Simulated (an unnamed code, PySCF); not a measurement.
# The cost of calculations on C2H8OSSi

C2H8OSSi (SMILES CC[SiH](O)S) has 13 atoms, and is taken here as neutral and with spin multiplicity 1. A run at the CCSD(T)/def2-SVP level (118 basis functions) needed 13 s in the unnamed code, on 2 threads of an Intel Xeon at 2.7 GHz.

Neighbour distances include: Si–S 2.17 Å, Si–O 1.68 Å, Si–C 1.89 Å, C–C 1.54 Å. Single points, computed with the unnamed code. Each run used 2 threads of an Intel Xeon at 2.7 GHz.
- MP2 (def2-TZVPP, 289 functions; 13 frozen orbitals): 14 s; energy −842.79949 hartree, correlation energy −0.89970 hartree
- CCSD(T) (def2-SVP, 118 functions; 13 frozen orbitals): 13 s; energy −842.26150 hartree, correlation energy −0.79114 hartree

No cost ratio is given, since the runs differ in settings.

Another geometry was used too. Neighbour distances include: Si–S 2.16 Å, Si–O 1.62 Å, Si–C 1.89 Å, C–C 1.52 Å. NMR calculation with field gradients and fields on a grid, run with PySCF 2.14.0 (with in-house routines). Settings: pcSseg-1 (139 functions); density fitting; PBE0. Result: mean C shielding 173.4 ppm, mean H shielding 30.15 ppm, HOMO–LUMO gap 7.54 eV.

Neighbour distances include: Si–S 2.16 Å, Si–O 1.62 Å, Si–C 1.89 Å, C–C 1.52 Å. Single point, run with the unnamed code. Settings: def2-SVP (118 functions); no search from other starts. r²SCAN-D4 took 2.8 s on 2 threads of an Intel Xeon at 2.7 GHz. Result: energy −843.54198 hartree.

The CCSD(T)/def2-SVP run was launched with `dft run input.yaml --threads 2 --pin off --max-ram 4350MiB --events-out events.jsonl --progress --plain --runs-dir runs`.

Times are wall-clock times, each measured once on a host shared with other jobs, which makes it rough. The unnamed code was a development build of December 2026, and later builds may differ in speed. Unless noted, its times include a search for a lower state from other starts. The results hold for the settings shown, and need not be converged.
